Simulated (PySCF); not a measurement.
# Timings for C5H4F4: LC-ωPBE and PBE0

C5H4F4 (SMILES FC=CC=CC(F)(F)F) has 13 atoms, and is taken here as neutral and with spin multiplicity 1. An NMR calculation at the PBE0/pcSseg-1 level (173 basis functions) finished in 19 s in PySCF, on 1 thread of an Arm Neoverse V2. Every run below took under a minute.

Neighbour distances: C–F 1.34 to 1.35 Å, C–C 1.33 to 1.50 Å, C–H 1.08 Å. NMR calculations, computed with PySCF 2.14.0 (with in-house routines). Settings: pcSseg-1 (173 functions); density fitting. Hardware for each run: 1 thread of an Arm Neoverse V2.

| Method | Mean C shielding (ppm) | Mean H shielding (ppm) | HOMO–LUMO gap (eV) | Wall time | Notes |
| --- | --- | --- | --- | --- | --- |
| LC-ωPBE | 51.7 | 24.88 | 10.43 | 23 s | continuum solvent, methanol |
| PBE0 | 51.8 | 25.11 | 5.70 | 19 s |  |

No ratio is drawn from the two times, since the runs differ in settings.

Each time is the wall time of a single run on a host shared with other jobs, which makes it rough. The results hold for the settings shown, and need not be converged.
